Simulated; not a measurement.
# What r²SCAN and CCSD(T) cost for C4H8B2Cl2

C4H8B2Cl2 (SMILES C=CB(C)CB(Cl)Cl) has 16 atoms, and is taken here as neutral and with spin multiplicity 1. A run at the CCSD(T)/def2-SVP level (160 basis functions) finished in 48 s, on 4 threads of an Arm Neoverse V1. Every run below took under a minute.

Neighbour distances: B–Cl 1.77 Å, C–C 1.35 Å, B–C 1.56 to 1.60 Å, C–H 1.10 to 1.12 Å. Single points, run with an electronic-structure code. Hardware for each run: 4 threads of an Arm Neoverse V1.
- PBE0 (def2-SVPD, 238 functions; also forces): 9.0 s; energy −1126.44965 hartree, HOMO–LUMO gap 6.07 eV, dipole 1.96 D
- MP2 (def2-TZVPP, 382 functions; 16 frozen orbitals): 14 s; energy −1125.92885 hartree, correlation energy −1.24268 hartree
- CCSD(T) (def2-SVP, 160 functions; 16 frozen orbitals): 48 s; energy −1125.25493 hartree, correlation energy −1.09854 hartree

No ratio to PBE0/def2-SVPD is drawn for MP2/def2-TZVPP or CCSD(T)/def2-SVP, since the runs differ in settings.

Another geometry was used too. Neighbour distances: B–Cl 1.72 to 1.73 Å, C–C 1.33 Å, B–C 1.55 to 1.60 Å, C–H 1.08 to 1.09 Å. Single point, run with an electronic-structure code. Settings: def2-SVP (160 functions); no search from other starts. r²SCAN-D4 took 2.4 s on 4 threads of an Arm Neoverse V1. Result: energy −1126.80474 hartree.

The CCSD(T)/def2-SVP run was launched with `dft run input.yaml --threads 4 --pin off --max-ram 7830MiB --events-out events.jsonl --progress --plain --runs-dir runs`.

Each time is the wall time of a single run on a shared host, where other jobs can slow it. The program was a development build of December 2026, and later builds may differ in speed. Unless noted, its times include a search for a lower state from other starts. The results hold for the settings shown, and need not be converged.
